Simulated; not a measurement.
# What PBE and r²SCAN cost for ScS4

The system is a crystal of composition ScS4. A run at the r²SCAN level (10 atoms, 6×6×6 k mesh) needed 74 s, on 1 thread of an AMD EPYC 7R43 (Zen 3). Every run below took under five minutes.

Cell: 10 atoms, space group P4_2/mcm, edges of 7.206, 7.206 and 6.782 Å, angles of 90°, 35.21 Å³ per atom. Single points with forces and stress, run with an electronic-structure code. Settings: a 6×6×6 k mesh; no spin polarisation. Each one ran with 1 thread of an AMD EPYC 7R43 (Zen 3).
- PBE (plane waves to 420 eV with PAW; also bands on a path, DOS, Bader charges and populations): 4.8 min; no gap, pressure 0.0 GPa, largest force 0.004 eV/Å
- r²SCAN (plane waves to 500 eV with PAW): 74 s; no gap, pressure −0.6 GPa, largest force 0.268 eV/Å

No cost ratio is given, since the runs differ in settings.

The r²SCAN run was launched with `dft run input.yaml --threads 1 --pin off --max-ram 2560MiB --backend cpu --events-out ev --progress --plain --runs-dir out`.

Each time is the wall time of a single run on a host shared with other jobs, which makes it rough. The times of the program are those of a development build of December 2026. Results belong to these settings; their convergence is not shown here.
